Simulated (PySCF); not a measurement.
# What PBE and B3LYP cost for C7H13NO

C7H13NO (SMILES CNC(=O)C=CC(C)C) has 22 atoms, and is taken here as neutral and with spin multiplicity 1. A run at the B3LYP/def2-SVP level (191 basis functions) took 16 s in PySCF, on 1 thread of an Intel Xeon Platinum 8375C (Ice Lake). Every run below took under a minute.

Neighbour distances include: C–O 1.22 Å, C–N 1.36 to 1.44 Å, C–C 1.33 to 1.53 Å, N–H 1.01 Å. Single points, computed with PySCF 2.14.0 (with in-house routines). Settings: density fitting. Each run used 1 thread of an Intel Xeon Platinum 8375C (Ice Lake).

| Method | Basis | Energy (hartree) | HOMO–LUMO gap (eV) | Dipole (D) | Wall time |
| --- | --- | --- | --- | --- | --- |
| PBE | 6-31+G* (188 functions) | −404.02906 | 3.87 | 3.03 | 49 s |
| B3LYP | def2-SVP (191 functions) | −404.25575 | 5.89 | 3.02 | 16 s |

No ratio is drawn from the two times, since the runs differ in settings.

Times are wall-clock times, each measured once on a host shared with other jobs, which makes it rough. Results belong to these settings; their convergence is not shown here.
